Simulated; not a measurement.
# What PBE and CCSD(T) cost for Mg5H6

Mg5H6 has 11 atoms, and is taken here as neutral and with spin multiplicity 1. A run at the CCSD(T)/def2-TZVP level (196 basis functions) finished in 3.5 min, on 4 threads of an Arm Neoverse V2, building on an earlier run. Every run below took under five minutes.

Neighbour distances: Mg–Mg 2.92 to 3.40 Å, Mg–H 1.72 to 1.92 Å. No bond of normal length joins Mg4H6 and Mg, which come within 3.04 Å. Single points, computed with an electronic-structure code. Settings: def2-TZVP (196 functions); no search from other starts; started from an earlier run. Each one ran with 4 threads of an Arm Neoverse V2.

| Method | Energy (hartree) | Correlation energy (hartree) | HOMO–LUMO gap (eV) | Dipole (D) | Wall time | Notes |
| --- | --- | --- | --- | --- | --- | --- |
| PBE-D4 | −1003.32355 | – | 1.89 | 4.31 | 2.6 s | also forces |
| revPBE-D4 | −1003.76409 | – | 1.88 | – | 2.0 s |  |
| r²SCAN-D4 | −1003.80351 | – | 2.04 | – | 4.4 s |  |
| BHLYP-D4 | −1003.96221 | – | 4.33 | – | 3.3 s |  |
| PBE0-D4 | −1003.42160 | – | 3.06 | – | 4.0 s |  |
| ωB97X-V | −1003.76408 | – | 6.35 | – | 9.0 s |  |
| RPA@PBE | −1003.14290 | −1.71906 | – | – | 5.0 s | 5 frozen orbitals |
| CCSD(T) | −1002.61206 | −1.13802 | – | – | 3.5 min | 5 frozen orbitals |

No ratio to PBE-D4 is drawn for the higher levels, since the runs differ in settings.

The CCSD(T) run was launched with `dft run in.yaml --threads 4 --pin off --events-out ev --progress --plain --max-ram 4787MiB`.

Each time is the wall time of a single run on a host shared with other jobs, which makes it rough. The times of the program are those of a development build of December 2026. Results belong to these settings; their convergence is not shown here.
